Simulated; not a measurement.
# Cs4Pb4Br9Cl3: results and run times by method

The system is a periodic cell of composition Cs4Pb4Br9Cl3. A run at the r²SCAN level (40 atoms, 1×1×1 shifted k mesh) needed 2.2 min, on 2 threads of an AMD EPYC 7R13 (Zen 3). Every run below took under five minutes.

Starting cell: 40 atoms, space group P1, edges of 11.631 Å, angles of 90°, 39.34 Å³ per atom. Relaxation of the atoms and part of the cell, computed with an electronic-structure code. Further output: populations. Settings: plane waves to 420 eV with PAW; a 1×1×1 shifted k mesh; no spin polarisation; symmetry off. PBEsol took 38 s on one NVIDIA H100 GPU and 2 threads of an AMD EPYC 7R13 (Zen 3). Result: relaxed volume 37.80 Å³/atom, gap 3.09 eV.

Another cell: 40 atoms, space group P1, edges of 11.478 Å, angles of 90°, 37.80 Å³ per atom. Single point with forces, populations and analysis of states, computed with an electronic-structure code. Settings: plane waves to 500 eV with PAW; a 1×1×1 shifted k mesh; no spin polarisation; symmetry off. r²SCAN took 2.2 min on 2 threads of an AMD EPYC 7R13 (Zen 3). Result: gap 3.54 eV, largest force 0.060 eV/Å.

The r²SCAN run was launched with `dft run in.yaml --threads 2 --pin off --max-ram 20900MiB --runs-dir r --events-out ev --progress --plain`.

Each time is the wall time of a single run on a shared host, where other jobs can slow it. Other jobs may have used the GPU too. The program was a development build of December 2026, and later builds may differ in speed. Gaps are read on the k mesh, which can miss the band edges. Results belong to these settings; their convergence is not shown here.
